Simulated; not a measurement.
# What PBE and CCSD(T) cost for AgF4

AgF4 has 5 atoms, and is taken here with a charge of −1 and with spin multiplicity 3, which need not be its ground state. A run at the CCSD(T)/def2-SVPD level (126 basis functions) needed 22 s, on 4 threads of an Arm Neoverse V2, building on an earlier run.

Neighbour distances: Ag–F 2.00 Å. Single points, computed with an electronic-structure code. Settings: unrestricted; no search from other starts; core potential; started from an earlier run. Each one ran with 4 threads of an Arm Neoverse V2.

| Method | Basis | Energy (hartree) | Correlation energy (hartree) | Wall time | Notes |
| --- | --- | --- | --- | --- | --- |
| LDA | def2-TZVPD (200 functions) | −543.77665 | – | 1.4 s |  |
| PBE-D4 | def2-TZVPD (200 functions) | −546.20686 | – | 3.5 s |  |
| r²SCAN-D4 | def2-TZVPD (200 functions) | −546.44427 | – | 13 s |  |
| HSE06-D4 | def2-TZVPD (200 functions) | −546.11149 | – | 9.5 s |  |
| PBE0-D4 | def2-TZVPD (200 functions) | −546.12820 | – | 10 s |  |
| ωB97M-V | def2-TZVPD (200 functions) | −546.33854 | – | 44 s |  |
| MP2 | def2-TZVPD (200 functions) | −545.45922 | −1.54343 | 9.5 s | 4 frozen orbitals |
| RPA@PBE | def2-TZVPD (200 functions) | −546.11446 | −2.34212 | 7.0 s | 4 frozen orbitals |
| CCSD(T) | def2-SVPD (126 functions) | −544.63313 | −1.22502 | 22 s | 4 frozen orbitals |

No ratio to PBE-D4/def2-TZVPD is drawn for the higher levels, because of different settings or a start from an earlier run.

The CCSD(T)/def2-SVPD run was launched with `dft run in.yaml --threads 4 --pin off --events-out ev --progress --plain --max-ram 3916MiB`.

Each time is the wall time of a single run on a host shared with other jobs, which makes it rough. The times of the program are those of a development build of December 2026. Results belong to these settings; their convergence is not shown here.
